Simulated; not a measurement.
# Timings for C3H3N3O: HF and r²SCAN

C3H3N3O (SMILES N=Cc1nnco1) has 10 atoms, and is taken here as neutral and with spin multiplicity 1. A run at the r²SCAN-D4/def2-SVP level (113 basis functions) finished in 1.6 s, on 2 threads of an Arm Neoverse V2. Every run below took under ten seconds.

Neighbour distances include: C–O 1.34 to 1.36 Å, N–N 1.34 Å, C–N 1.26 to 1.30 Å, C–C 1.46 Å. Single points, computed with an electronic-structure code. Hardware for each run: 2 threads of an Arm Neoverse V2.
- r²SCAN-D4 (def2-SVP, 113 functions; no search from other starts): 1.6 s; energy −355.08357 hartree
- HF (STO-3G, 38 functions): 0.16 s; energy −348.94271 hartree

No ratio is drawn from the two times, since the runs differ in settings.

The r²SCAN-D4/def2-SVP run was launched with `dft run input.yaml --threads 2 --pin off --max-ram 4350MiB --events-out events.jsonl --progress --plain --runs-dir runs`.

Times are wall-clock times, each measured once on a shared host, where other jobs can slow it. The times of the program are those of a development build of December 2026. Unless noted, its times include a search for a lower state from other starts. The results hold for the settings shown, and need not be converged.
